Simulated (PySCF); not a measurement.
# C4H3O3S at 2 levels of theory: results, times and hardware

C4H3O3S (SMILES C#CC(=C)S(=O)(=O)[O-]) has 11 atoms, and is taken here with a charge of −1 and with spin multiplicity 1. An NMR calculation at the PBE0/aug-pcSseg-1 level (242 basis functions) finished in 22 s in PySCF, on 1 thread of an Intel Xeon 6975P-C (Granite Rapids). Every run below took under a minute.

Neighbour distances: S–O 1.46 Å, C–S 1.84 Å, C–C 1.20 to 1.39 Å, C–H 1.05 to 1.08 Å. NMR calculations, run with PySCF 2.14.0 (with in-house routines). Settings: density fitting. Each run used 1 thread of an Intel Xeon 6975P-C (Granite Rapids).
- B3LYP (IGLO-II, 207 functions; also field gradients and a triplet excitation): 20 s; mean C shielding 72.1 ppm, mean H shielding 27.61 ppm, HOMO–LUMO gap 4.46 eV
- PBE0 (aug-pcSseg-1, 242 functions): 22 s; mean C shielding 71.6 ppm, mean H shielding 26.70 ppm, HOMO–LUMO gap 4.98 eV

No ratio is drawn from the two times, since the runs differ in settings.

Times are wall-clock times, each measured once on a shared host, where other jobs can slow it. Results belong to these settings; their convergence is not shown here.
